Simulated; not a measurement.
# CH4NO: results and run times by method

CH4NO (SMILES [NH3+]C=O) has 7 atoms, and is taken here with a charge of +1 and with spin multiplicity 1. A run at the CCSD(T)/def2-QZVPP level (288 basis functions) finished in 2.8 min, on 4 threads of an AMD EPYC 9R45 (Zen 5).

Neighbour distances: C–O 1.16 Å, C–N 1.55 Å, N–H 1.02 Å, C–H 1.10 Å. Single points, computed with an electronic-structure code. Each run used 4 threads of an AMD EPYC 9R45 (Zen 5).

| Method | Basis | Energy (hartree) | Correlation energy (hartree) | Wall time | Notes |
| --- | --- | --- | --- | --- | --- |
| LDA | def2-TZVPP | −168.90740 | – | 0.24 s |  |
| PBE-D4 | def2-TZVPP | −170.07877 | – | 0.33 s |  |
| r²SCAN-D4 | def2-TZVPP | −170.17865 | – | 0.56 s |  |
| B3LYP-D4 | def2-TZVPP | −170.27629 | – | 0.44 s |  |
| PBE0-D4 | def2-SVP (62 functions) | −169.88265 | – | 0.19 s |  |
| ωB97M-V | def2-TZVPP | −170.20625 | – | 1.1 s |  |
| B2PLYP | def2-TZVPP | −170.14464 | – | 0.70 s | 3 frozen orbitals |
| CCSD(T) | def2-TZVPP | −169.95313 | −0.63865 | 3.1 s | 3 frozen orbitals |
| CCSD(T) | def2-QZVPP (288 functions) | −169.99963 | −0.67755 | 2.8 min | 3 frozen orbitals |

At the same numerical settings on the same kind of machine, CCSD(T)/def2-TZVPP took about 3.0 times as long as ωB97M-V/def2-TZVPP. No ratio to ωB97M-V/def2-TZVPP is drawn for B2PLYP/def2-TZVPP or CCSD(T)/def2-QZVPP, because of different settings or a very short run.

The CCSD(T)/def2-QZVPP run was launched with `dft run input.yaml --threads 4 --pin off --max-ram 10240MiB --backend cpu --events-out ev --progress --plain --runs-dir out`.

Times are wall-clock times, each measured once on a shared host, where other jobs can slow it. The times of the program are those of a development build of December 2026. Unless noted, its times include a search for a lower state from other starts. Results belong to these settings; their convergence is not shown here.
